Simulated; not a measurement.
# How long does HSE06 take for Zr32CuO64?

The system is a supercell of composition Zr32CuO64 with a charge of −1 per cell. A run at the HSE06 level (97 atoms, 1×1×1 k mesh) took 6.9 min, on 8 threads of an Intel Xeon Platinum 8259CL (Cascade Lake), building on an earlier run. Every run below took under ten minutes.

Cell: 97 atoms, edges of 10.241, 10.241 and 10.568 Å, angles of 90°, 11.43 Å³ per atom. Single points with forces, run with an electronic-structure code. Settings: a 1×1×1 k mesh; spin-polarised; total moment held. Each one ran with 8 threads of an Intel Xeon Platinum 8259CL (Cascade Lake).

| Method | Basis | Gap (eV) | Largest force (eV/Å) | Net moment (μB) | Wall time | Notes |
| --- | --- | --- | --- | --- | --- | --- |
| PBE | PAW (an earlier set), 420 eV | none | 0.024 | 2.00 | 11 s | started from an earlier run |
| r²SCAN | PAW (an earlier set), 500 eV | 0.10 | 0.154 | 2.00 | 48 s |  |
| HSE06 | PAW (an earlier set), 420 eV | 0.68 | 0.251 | 2.00 | 6.9 min | started from an earlier run; also populations, field gradients and analysis of states |

No ratio to PBE is drawn for r²SCAN or HSE06, since the runs differ in settings. HSE06 gives a gap of 0.68 eV where PBE gives none.

The HSE06 run was launched with `dft run input.yaml --threads 8 --pin off --max-ram 19783MiB --backend cpu --events-out ev --progress --plain --runs-dir out`.

Each time is the wall time of a single run on a shared host, where other jobs can slow it. The program was a development build of December 2026, and later builds may differ in speed. With spin, its times can include a search for a lower state. Gaps lie between the cell's highest filled and lowest empty level on the k mesh. The 1×1×1 mesh is coarse, and a denser one would cost more. The results hold for the settings shown, and need not be converged.
